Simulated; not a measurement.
# How long does CCSD(T) take for C3H2ClFN2?

C3H2ClFN2 (SMILES Fc1cc(Cl)n[nH]1) has 9 atoms, and is taken here as neutral and with spin multiplicity 1. A run at the CCSD(T)/def2-SVP level (112 basis functions) took 14 s, on 2 threads of an Arm Neoverse V2. Every run below took under a minute.

Neighbour distances include: C–Cl 1.72 Å, C–F 1.32 Å, N–N 1.35 Å, C–N 1.32 to 1.35 Å. Single points, run with an electronic-structure code. Hardware for each run: 2 threads of an Arm Neoverse V2.

| Method | Basis | Energy (hartree) | Correlation energy (hartree) | Wall time | Notes |
| --- | --- | --- | --- | --- | --- |
| MP2 | def2-TZVPP (256 functions) | −783.99764 | −1.30240 | 6.3 s | 11 frozen orbitals |
| CCSD(T) | def2-SVP (112 functions) | −783.24776 | −1.09271 | 14 s | 11 frozen orbitals |

No ratio is drawn from the two times, since the runs differ in settings.

Another geometry was used too. Neighbour distances include: C–Cl 1.69 Å, C–F 1.33 Å, N–N 1.34 Å, C–N 1.32 to 1.35 Å. Single point, run with an electronic-structure code. Settings: def2-SVP (112 functions); no search from other starts. r²SCAN-D4 took 1.6 s on 2 threads of an Arm Neoverse V2. Result: energy −784.45272 hartree, HOMO–LUMO gap 5.83 eV.

The CCSD(T)/def2-SVP run was launched with `dft run input.yaml --threads 2 --pin off --max-ram 5220MiB --events-out events.jsonl --progress --plain --runs-dir runs`.

Each time is the wall time of a single run on a host shared with other jobs, which makes it rough. The times of the program are those of a development build of December 2026. Unless noted, its times include a search for a lower state from other starts. Results belong to these settings; their convergence is not shown here.
